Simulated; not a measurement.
# C4H12Be2: results and run times by method

C4H12Be2 has 18 atoms, and is taken here as neutral and with spin multiplicity 1. A run at the CCSD(T)/def2-SVP level (134 basis functions) needed 6.0 s, on 4 threads of an AMD EPYC 9R45 (Zen 5), building on an earlier run. Every run below took under ten seconds.

Neighbour distances include: C–C 1.55 Å, Be–C 1.70 Å, Be–Be 2.02 Å, C–H 1.11 Å. Single points, run with an electronic-structure code. Settings: no search from other starts; started from an earlier run. Each run used 4 threads of an AMD EPYC 9R45 (Zen 5).

| Method | Basis | Energy (hartree) | Correlation energy (hartree) | HOMO–LUMO gap (eV) | Dipole (D) | Wall time | Notes |
| --- | --- | --- | --- | --- | --- | --- | --- |
| PBE-D4 | def2-TZVP (234 functions) | −188.89539 | – | 3.41 | 0.25 | 1.1 s | also forces |
| B97M-V | def2-TZVP (234 functions) | −189.24278 | – | 3.87 | – | 3.3 s |  |
| r²SCAN-D4 | def2-TZVP (234 functions) | −189.06679 | – | 3.99 | – | 1.4 s |  |
| BHLYP-D4 | def2-TZVP (234 functions) | −189.09122 | – | 7.61 | – | 1.2 s |  |
| PBE0-D4 | def2-TZVP (234 functions) | −188.94376 | – | 5.54 | – | 1.1 s |  |
| PBE-QIDH | def2-TZVP (234 functions) | −188.90987 | – | – | – | 1.9 s | 4 frozen orbitals |
| MP2 | def2-TZVP (234 functions) | −188.62932 | −0.84816 | – | – | 1.9 s | 4 frozen orbitals |
| CCSD(T) | def2-SVP (134 functions) | −188.34764 | −0.76941 | – | – | 6.0 s | 4 frozen orbitals |

No ratio to PBE-D4/def2-TZVP is drawn for the higher levels, since the runs differ in settings.

The CCSD(T)/def2-SVP run was launched with `dft run in.yaml --threads 4 --pin off --events-out ev --progress --plain --max-ram 4787MiB`.

Times are wall-clock times, each measured once on a shared host, where other jobs can slow it. The times of the program are those of a development build of December 2026. Results belong to these settings; their convergence is not shown here.
